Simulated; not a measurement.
# What r²SCAN50 and CCSD cost for CH7FOSi2

CH7FOSi2 has 12 atoms, and is taken here with a charge of −1 and with spin multiplicity 2. A run at the CCSD/6-31G level (67 basis functions) finished in 29 s, on 4 threads of an Arm Neoverse N1. Every run below took under a minute.

Neighbour distances include: Si–F 1.60 Å, Si–O 1.61 to 1.65 Å, Si–C 1.86 Å, Si–H 1.48 to 1.49 Å. Single points, run with an electronic-structure code. Settings: unrestricted. Each one ran with 4 threads of an Arm Neoverse N1.
- r²SCAN50-D4 (6-31G*, 92 functions; also forces): 15 s; energy −796.17274 hartree
- CCSD (6-31G, 67 functions; 13 frozen orbitals): 29 s; energy −794.39764 hartree, correlation energy −0.48610 hartree

No ratio is drawn from the two times, since the runs differ in settings.

The CCSD/6-31G run was launched with `dft run in.yaml --threads 4 --pin off --events-out ev --progress --plain --max-ram 10444MiB`.

Each time is the wall time of a single run on a host shared with other jobs, which makes it rough. The times of the program are those of a development build of December 2026. Unless noted, its times include a search for a lower state from other starts. The results hold for the settings shown, and need not be converged.
